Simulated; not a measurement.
# Timings for CH9NOSi3: r²SCAN, CCSD(T) and more

CH9NOSi3 (SMILES N[SiH]([SiH3])[SiH2]C=O) has 15 atoms, and is taken here as neutral and with spin multiplicity 1. A run at the CCSD(T)/def2-SVP level (141 basis functions) needed 17 s, on 2 threads of an Intel Xeon 6975P-C (Granite Rapids). Every run below took under a minute.

Neighbour distances include: Si–Si 2.36 Å, Si–N 1.75 Å, Si–C 1.95 Å, C–O 1.21 Å. Single points, computed with an electronic-structure code. Each one ran with 2 threads of an Intel Xeon 6975P-C (Granite Rapids).
- MP2 (def2-TZVPP, 345 functions; 18 frozen orbitals): 12 s; energy −1040.29152 hartree, correlation energy −0.97289 hartree
- CCSD(T) (def2-SVP, 141 functions; 18 frozen orbitals): 17 s; energy −1039.68584 hartree, correlation energy −0.88228 hartree

No cost ratio is given, since the runs differ in settings.

Another geometry was used too. Neighbour distances include: Si–Si 2.32 to 2.33 Å, Si–N 1.74 Å, Si–C 1.92 Å, C–O 1.21 Å. Single point, computed with an electronic-structure code. Settings: def2-SVP (141 functions); no search from other starts. r²SCAN-D4 took 1.9 s on 2 threads of an Intel Xeon 6975P-C (Granite Rapids). Result: energy −1041.37975 hartree, HOMO–LUMO gap 3.15 eV.

The CCSD(T)/def2-SVP run was launched with `dft run input.yaml --threads 2 --pin off --max-ram 5220MiB --events-out events.jsonl --progress --plain --runs-dir runs`.

Each time is the wall time of a single run on a shared host, where other jobs can slow it. The program was a development build of December 2026, and later builds may differ in speed. Unless noted, its times include a search for a lower state from other starts. Results belong to these settings; their convergence is not shown here.
